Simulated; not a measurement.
# CrN4H12F2 at 6 levels of theory: results, times and hardware

CrN4H12F2 has 19 atoms, and is taken here with a charge of +1 and with spin multiplicity 4, which need not be its ground state. A run at the B3LYP-D4/def2-TZVP level (303 basis functions) needed 6.0 s, on one NVIDIA H100 GPU and 2 threads of an AMD EPYC 7R13 (Zen 3), building on an earlier run. Every run below took under ten seconds.

Neighbour distances: Cr–F 1.89 Å, Cr–N 2.11 Å, N–H 1.03 to 1.06 Å. No bond of normal length joins CrN2H6F2, NH3 and NH3, which come within 1.75 Å. Single points, computed with an electronic-structure code. Settings: def2-TZVP (303 functions); unrestricted; no search from other starts. Each run used one NVIDIA H100 GPU and 2 threads of an AMD EPYC 7R13 (Zen 3).
- PBE-D4 (started from an earlier run): 5.5 s; energy −1469.83708 hartree
- r²SCAN-D4 (started from an earlier run): 7.0 s; energy −1470.28997 hartree
- HF (started from an earlier run): 4.4 s; energy −1467.08547 hartree
- B3LYP-D4 (started from an earlier run): 6.0 s; energy −1470.56256 hartree
- PBE0-D4: 6.5 s; energy −1469.84446 hartree
- ωB97X-V (started from an earlier run): 8.5 s; energy −1470.21325 hartree

No ratio to PBE-D4 is drawn for the higher levels, because of different settings or a start from an earlier run. ⟨S²⟩ of the unrestricted determinant reaches 3.94, against 3.75 for a pure spin state.

The B3LYP-D4 run was launched with `dft run in.yaml --threads 2 --pin off --events-out ev --progress --plain --max-ram 32768MiB --backend cuda --devices 0, --max-vram 18GiB`.

Each time is the wall time of a single run on a host shared with other jobs, which makes it rough. Other jobs may have used the GPU too. The times of the program are those of a development build of December 2026. Results belong to these settings; their convergence is not shown here.
